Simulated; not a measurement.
Timings for Zr15SiO32: PBE and r²SCAN

The system is a supercell of composition Zr15SiO32. A run at the r²SCAN level (48 atoms, 3×3×3 k mesh) took 3.3 min, on 4 threads of an Arm Neoverse V2. Every run below took under five minutes.

Starting cell: 48 atoms, edges of 8.964 Å, angles of 107.8°, 110.3° and 110.3°, 11.54 Å³ per atom. Relaxation of the atoms, computed with an electronic-structure code. Further output: fields on a grid. Settings: plane waves to 420 eV with PAW; a 2×2×2 shifted k mesh; no spin polarisation. PBE took 4.5 min on 4 threads of an Arm Neoverse V1. Result: gap 4.11 eV.

Another structure of this composition: 48 atoms, edges of 9.520, 8.554 and 9.520 Å, angles of 110.8°, 113.8° and 108.1°, 11.73 Å³ per atom. Single point with forces, stress, populations, fields on a grid and field gradients, computed with an electronic-structure code. Settings: plane waves to 500 eV with PAW; a 3×3×3 k mesh; no spin polarisation. r²SCAN took 3.3 min on 4 threads of an Arm Neoverse V2. Result: gap 4.25 eV, pressure −1.1 GPa, largest force 0.265 eV/Å.

The r²SCAN run was launched with:
    dft run input.yaml --threads 4 --pin off --max-ram 8192MiB --backend cpu --events-out ev --progress --plain --runs-dir out

Times are wall-clock times, each measured once on a shared host, where other jobs can slow it. The program was a development build of December 2026, and later builds may differ in speed. Gaps lie between the cell's highest filled and lowest empty level on the k mesh. The results hold for the settings shown, and need not be converged.
